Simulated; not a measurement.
# CH4FGeSi: results and run times by method

CH4FGeSi (SMILES C[Si](F)=[GeH]) has 8 atoms, and is taken here as neutral and with spin multiplicity 2. A run at the CCSD(T)/def2-SVP level (98 basis functions) finished in 29 s, on 2 threads of an Intel Xeon Platinum 8259CL (Cascade Lake). Every run below took under a minute.

Neighbour distances include: Ge–Si 2.36 Å, Si–F 1.64 Å, Si–C 1.88 Å, Ge–H 1.61 Å. Single points, run with an electronic-structure code. Settings: unrestricted. Hardware for each run: 2 threads of an Intel Xeon Platinum 8259CL (Cascade Lake).

| Method | Basis | Energy (hartree) | Correlation energy (hartree) | Dipole (D) | Wall time | Notes |
| --- | --- | --- | --- | --- | --- | --- |
| PBE0 | def2-TZVPD (210 functions) | −2506.40989 | – | 2.15 | 15 s | also forces |
| MP2 | def2-TZVPP (208 functions) | −2504.78695 | −0.76462 | – | 16 s | 16 frozen orbitals |
| CCSD(T) | def2-SVP (98 functions) | −2504.15142 | −0.67612 | – | 29 s | 16 frozen orbitals |

No ratio to PBE0/def2-TZVPD is drawn for MP2/def2-TZVPP or CCSD(T)/def2-SVP, since the runs differ in settings.

Another geometry was used too. Neighbour distances include: Ge–Si 2.30 Å, Si–F 1.64 Å, Si–C 1.91 Å, Ge–H 1.61 Å. Single point, run with an electronic-structure code. Settings: def2-SVP (98 functions); unrestricted; no search from other starts. r²SCAN-D4 took 3.6 s on 2 threads of an Intel Xeon Platinum 8259CL (Cascade Lake). Result: energy −2506.29757 hartree.

The CCSD(T)/def2-SVP run was launched with `dft run input.yaml --threads 2 --pin off --max-ram 4350MiB --events-out events.jsonl --progress --plain --runs-dir runs`.

Each time is the wall time of a single run on a host shared with other jobs, which makes it rough. The times of the program are those of a development build of December 2026. Unless noted, its times include a search for a lower state from other starts. The results hold for the settings shown, and need not be converged.
